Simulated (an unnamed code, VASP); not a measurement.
Ga13Al3N16: PBEsol and HSE06

The system is an interface cell of composition Ga13Al3N16. A run at the HSE06 level (32 atoms, 4×3×1 k mesh) finished in 18 s in the unnamed code, on one NVIDIA GB300 GPU and 8 threads of an Arm Neoverse V2.

Cell: 32 atoms, edges of 3.181, 4.498 and 25.252 Å, angles of 90°. Single point with forces, populations and analysis of states, computed with the unnamed code. Settings: plane waves to 420 eV with PAW; a 4×3×1 k mesh; no spin polarisation. HSE06 took 18 s on one NVIDIA GB300 GPU and 8 threads of an Arm Neoverse V2. Result: gap 3.18 eV, largest force 0.071 eV/Å.

The cell is the same as above. Single point with forces and stress, computed with VASP 6.6.1. Settings: plane waves to 520 eV with PAW (Al, Ga_d, N); a 6×4×1 k mesh; no spin polarisation; PBEsol. Result: gap 1.88 eV, largest force 0.011 eV/Å.

The HSE06 run was launched with:
    dft run in.yaml --threads 8 --pin off --max-ram 118750MiB --runs-dir r --events-out ev --progress --plain --backend cuda --devices 0,

Times are wall-clock times, each measured once on a shared host, where other jobs can slow it. Other jobs may have used the GPU too. The unnamed code was a development build of December 2026, and later builds may differ in speed. Gaps lie between the cell's highest filled and lowest empty level on the k mesh. Results belong to these settings; their convergence is not shown here.
